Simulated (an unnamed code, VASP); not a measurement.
# The cost of calculations on Cd4TeSe3

The system is a periodic cell of composition Cd4TeSe3. A relaxation of cell and atoms at the r²SCAN+rVV10 level (8 atoms, 6×6×2 k mesh) took 3.2 min in the unnamed code, on 4 threads of an Arm Neoverse V1.

Starting cell: 8 atoms, edges of 4.076, 4.043 and 11.428 Å, angles of 90°, 23.54 Å³ per atom. Relaxation of cell and atoms, run with the unnamed code. Further output: fields on a grid. Settings: plane waves to 500 eV with PAW; a 6×6×2 k mesh; no spin polarisation. r²SCAN+rVV10 took 3.2 min on 4 threads of an Arm Neoverse V1. Result: relaxed volume 23.92 Å³/atom, no gap.

The cell is the same as at the start above. Single point with forces and stress, computed with VASP 6.6.1. Settings: plane waves to 500 eV with PAW (Cd, Se, Te); a 4×6×2 k mesh; no spin polarisation; PBEsol. Result: no gap, pressure 0.4 GPa, largest force 0.013 eV/Å.

The r²SCAN+rVV10 run was launched with `dft run input.yaml --threads 4 --pin off --max-ram 4608MiB --backend cpu --events-out ev --progress --plain --runs-dir out`.

Each time is the wall time of a single run on a shared host, where other jobs can slow it. The unnamed code was a development build of December 2026, and later builds may differ in speed. The results hold for the settings shown, and need not be converged.
